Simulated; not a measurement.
The cost of calculations on C4H7CuN2S

C4H7CuN2S has 15 atoms, and is taken here as neutral and with spin multiplicity 1. A run at the RPA@PBE/def2-TZVP level (310 basis functions) took 14 s, on 4 threads of an Arm Neoverse V2, building on an earlier run. Every run below took under a minute.

Neighbour distances include: Cu–S 2.15 Å, Cu–C 1.87 Å, C–S 1.84 Å, C–N 1.36 to 1.38 Å. Single points, run with an electronic-structure code. Settings: no search from other starts. Each run used 4 threads of an Arm Neoverse V2.

Method     Basis                      Energy (hartree)  Correlation energy (hartree)  HOMO–LUMO gap (eV)  Dipole (D)  Wall time  Notes
PBE-D4     def2-TZVP (310 functions)  −2304.29168       –                             2.07                9.58        5.5 s      started from an earlier run; also forces
r²SCAN-D4  def2-TZVP (310 functions)  −2304.82991       –                             2.42                –           9.0 s      started from an earlier run
HF         STO-3G (64 functions)      −2274.64748       –                             7.23                –           0.90 s
HSE06-D4   def2-TZVP (310 functions)  −2304.30160       –                             3.29                –           8.0 s      started from an earlier run
LC-ωPBE    def2-TZVP (310 functions)  −2304.50931       –                             8.89                –           5.5 s      started from an earlier run
PBE0-D4    def2-TZVP (310 functions)  −2304.32712       –                             4.07                –           9.0 s      started from an earlier run
B2PLYP     def2-TZVP (310 functions)  −2304.35374       –                             –                   –           13 s       20 frozen orbitals; started from an earlier run
MP2        def2-TZVP (310 functions)  −2302.70605       −1.68015                      –                   –           8.5 s      20 frozen orbitals; started from an earlier run
RPA@PBE    def2-TZVP (310 functions)  −2303.39144       −2.48677                      –                   –           14 s       20 frozen orbitals; started from an earlier run

No ratio to PBE-D4/def2-TZVP is drawn for the higher levels, since the runs differ in settings.

The RPA@PBE/def2-TZVP run was launched with:
    dft run in.yaml --threads 4 --pin off --events-out ev --progress --plain --max-ram 4787MiB

Each time is the wall time of a single run on a host shared with other jobs, which makes it rough. The times of the program are those of a development build of December 2026. Results belong to these settings; their convergence is not shown here.
